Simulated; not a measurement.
# CH3Al: results and run times by method

CH3Al has 5 atoms, and is taken here as neutral and with spin multiplicity 5, which need not be its ground state. A run at the RPA@PBE/cc-pVTZ level (106 basis functions) finished in 12 s, on one NVIDIA H100 GPU and 2 threads of an AMD EPYC 7R13 (Zen 3).

Neighbour distances: Al–C 1.89 Å, Al–H 1.58 Å, C–H 1.08 Å. Single points, run with an electronic-structure code. Settings: cc-pVTZ (106 functions); unrestricted.

| Method | Energy (hartree) | Correlation energy (hartree) | Wall time | Hardware | Notes |
| --- | --- | --- | --- | --- | --- |
| PBE | −281.81417 | – | 14 s | 1 × NVIDIA H100 + 2 threads, AMD EPYC 7R13 (Zen 3) |  |
| r²SCAN | −281.96464 | – | 10 s | 1 × NVIDIA H100 + 2 threads, AMD EPYC 7R13 (Zen 3) |  |
| HF | −281.24922 | – | 3.9 s | 1 thread, AMD EPYC 7R13 (Zen 3) |  |
| B3LYP | −282.03186 | – | 4.9 s | 1 × NVIDIA H100 + 2 threads, AMD EPYC 7R13 (Zen 3) |  |
| PBE0 | −281.84195 | – | 2.5 s | 1 × NVIDIA H100 + 2 threads, AMD EPYC 7R13 (Zen 3) |  |
| ωB97M-V | −281.94856 | – | 9.0 s | 1 × NVIDIA H100 + 2 threads, AMD EPYC 7R13 (Zen 3) |  |
| PBE-QIDH | −281.73427 | – | 5.5 s | 1 × NVIDIA H100 + 2 threads, AMD EPYC 7R13 (Zen 3) | 6 frozen orbitals |
| RPA@PBE | −281.63766 | −0.41670 | 12 s | 1 × NVIDIA H100 + 2 threads, AMD EPYC 7R13 (Zen 3) | 6 frozen orbitals |

No ratio to PBE is drawn for the higher levels, because of searches for a lower state. A busy host probably lengthened the run of B3LYP.

The RPA@PBE run was launched with `dft run in.yaml --threads 2 --pin off --events-out ev --progress --plain --max-ram 24576MiB --backend cuda --devices 0, --max-vram 18GiB`.

Times are wall-clock times, each measured once on a host shared with other jobs, which makes it rough. Other jobs may have used the GPU too. The program was a development build of December 2026, and later builds may differ in speed. Unless noted, its times include a search for a lower state from other starts. The results hold for the settings shown, and need not be converged.
